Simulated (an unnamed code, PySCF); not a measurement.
# C3H3NS: results and run times by method

C3H3NS (SMILES N#CC1CS1) has 8 atoms, and is taken here as neutral and with spin multiplicity 1. A run at the CCSD(T)/def2-SVP level (89 basis functions) needed 4.8 s in the unnamed code, on 2 threads of an Intel Xeon at 2.7 GHz.

Neighbour distances: C–S 1.82 to 1.84 Å, C–N 1.16 Å, C–C 1.45 to 1.49 Å, C–H 1.09 to 1.10 Å. Single points, run with the unnamed code. Each run used 2 threads of an Intel Xeon at 2.7 GHz.
- MP2 (def2-TZVPP, 208 functions; 9 frozen orbitals): 4.5 s; energy −568.20161 hartree, correlation energy −0.83854 hartree
- CCSD(T) (def2-SVP, 89 functions; 9 frozen orbitals): 4.8 s; energy −567.76854 hartree, correlation energy −0.73901 hartree

No cost ratio is given, since the runs differ in settings.

Another geometry was used too. Neighbour distances: C–S 1.80 to 1.82 Å, C–N 1.14 Å, C–C 1.42 to 1.49 Å, C–H 1.08 to 1.09 Å. TDDFT calculation with polarisability, computed with PySCF 2.14.0 (with in-house routines). Settings: def2-SVPD (131 functions); density fitting; PBE0 (6 singlets and 2 triplets). Result: lowest singlet excitation 4.51 eV, HOMO–LUMO gap 6.23 eV.

Neighbour distances: C–S 1.80 to 1.82 Å, C–N 1.14 Å, C–C 1.42 to 1.49 Å, C–H 1.08 to 1.09 Å. Single point, run with the unnamed code. Settings: def2-SVP (89 functions); no search from other starts. r²SCAN-D4 took 1.4 s on 2 threads of an Intel Xeon at 2.7 GHz. Result: energy −568.63784 hartree.

The CCSD(T)/def2-SVP run was launched with `dft run input.yaml --threads 2 --pin off --max-ram 4350MiB --events-out events.jsonl --progress --plain --runs-dir runs`.

Times are wall-clock times, each measured once on a shared host, where other jobs can slow it. The unnamed code was a development build of December 2026, and later builds may differ in speed. Unless noted, its times include a search for a lower state from other starts. The results hold for the settings shown, and need not be converged.
